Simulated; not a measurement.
# CH3AlMg: results and run times by method

CH3AlMg (SMILES [MgH][CH2][Al]) has 6 atoms, and is taken here as neutral and with spin multiplicity 1. A run at the CCSD(T)/def2-TZVPP level (147 basis functions) took 15 s, on 2 threads of an Arm Neoverse V1. Every run below took under a minute.

Neighbour distances: Al–C 1.93 Å, Mg–C 2.09 Å, Mg–H 1.71 Å, C–H 1.10 Å. Single points, run with an electronic-structure code. Hardware for each run: 2 threads of an Arm Neoverse V1.
- PBE0 (def2-TZVPD, 142 functions; also forces): 2.6 s; energy −482.11265 hartree, HOMO–LUMO gap 4.08 eV, dipole 1.36 D
- CCSD(T) (def2-TZVPP, 147 functions; 7 frozen orbitals): 15 s; energy −481.60103 hartree, correlation energy −0.49176 hartree

No cost ratio is given, since the runs differ in settings.

The CCSD(T)/def2-TZVPP run was launched with `dft run input.yaml --threads 2 --pin off --max-ram 4350MiB --events-out events.jsonl --progress --plain --runs-dir runs`.

Times are wall-clock times, each measured once on a host shared with other jobs, which makes it rough. The program was a development build of December 2026, and later builds may differ in speed. Unless noted, its times include a search for a lower state from other starts. The results hold for the settings shown, and need not be converged.
